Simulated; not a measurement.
# InP3: results and run times by method

The system is a crystal of composition InP3. A relaxation of cell and atoms at the r²SCAN level (8 atoms, 6×6×6 k mesh) took 72 s, on 2 threads of an Arm Neoverse V1. Every run below took under five minutes.

Starting cell: 8 atoms, space group R-3m, edges of 5.418 Å, angles of 86.9°, 19.79 Å³ per atom. Relaxations of cell and atoms, run with an electronic-structure code. Settings: a 6×6×6 k mesh; no spin polarisation. Hardware for each run: 2 threads of an Arm Neoverse V1.
- LDA (plane waves to 420 eV with PAW (an earlier set)): 32 s; relaxed volume 19.13 Å³/atom, no gap
- PBE (plane waves to 420 eV with PAW (an earlier set)): 40 s; relaxed volume 20.81 Å³/atom, no gap
- r²SCAN (plane waves to 500 eV with PAW (an earlier set)): 72 s; relaxed volume 20.43 Å³/atom, no gap

No ratio to PBE is drawn for r²SCAN, since the runs differ in settings.

The r²SCAN run was launched with `dft run input.yaml --threads 2 --pin off --max-ram 5632MiB --backend cpu --events-out ev --progress --plain --runs-dir out`.

Times are wall-clock times, each measured once on a shared host, where other jobs can slow it. The times of the program are those of a development build of December 2026. The results hold for the settings shown, and need not be converged.
